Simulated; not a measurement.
# The cost of calculations on C3H8BBr

C3H8BBr (SMILES CCCBBr) has 13 atoms, and is taken here as neutral and with spin multiplicity 1. A run at the CCSD(T)/def2-SVP level (128 basis functions) needed 40 s, on 2 threads of an Intel Xeon at 2.5 GHz (Skylake/Cascade Lake).

Neighbour distances include: B–Br 1.94 Å, C–C 1.53 to 1.54 Å, B–C 1.56 Å, C–H 1.10 to 1.11 Å. Single points, computed with an electronic-structure code. Each one ran with 2 threads of an Intel Xeon at 2.5 GHz (Skylake/Cascade Lake).

| Method | Basis | Energy (hartree) | Correlation energy (hartree) | Wall time | Notes |
| --- | --- | --- | --- | --- | --- |
| MP2 | def2-TZVPP (284 functions) | −2716.35536 | −0.90370 | 19 s | 13 frozen orbitals |
| CCSD(T) | def2-SVP (128 functions) | −2715.80769 | −0.82395 | 40 s | 13 frozen orbitals |

No ratio is drawn from the two times, since the runs differ in settings.

Another geometry was used too. Neighbour distances include: B–Br 1.87 Å, C–C 1.52 to 1.53 Å, B–C 1.57 Å, C–H 1.09 to 1.10 Å. Single point, computed with an electronic-structure code. Settings: def2-SVP (128 functions); no search from other starts. r²SCAN-D4 took 4.5 s on 2 threads of an Intel Xeon at 2.5 GHz (Skylake/Cascade Lake). Result: energy −2717.65044 hartree.

The CCSD(T)/def2-SVP run was launched with `dft run input.yaml --threads 2 --pin off --max-ram 4350MiB --events-out events.jsonl --progress --plain --runs-dir runs`.

Times are wall-clock times, each measured once on a host shared with other jobs, which makes it rough. The program was a development build of December 2026, and later builds may differ in speed. Unless noted, its times include a search for a lower state from other starts. The results hold for the settings shown, and need not be converged.
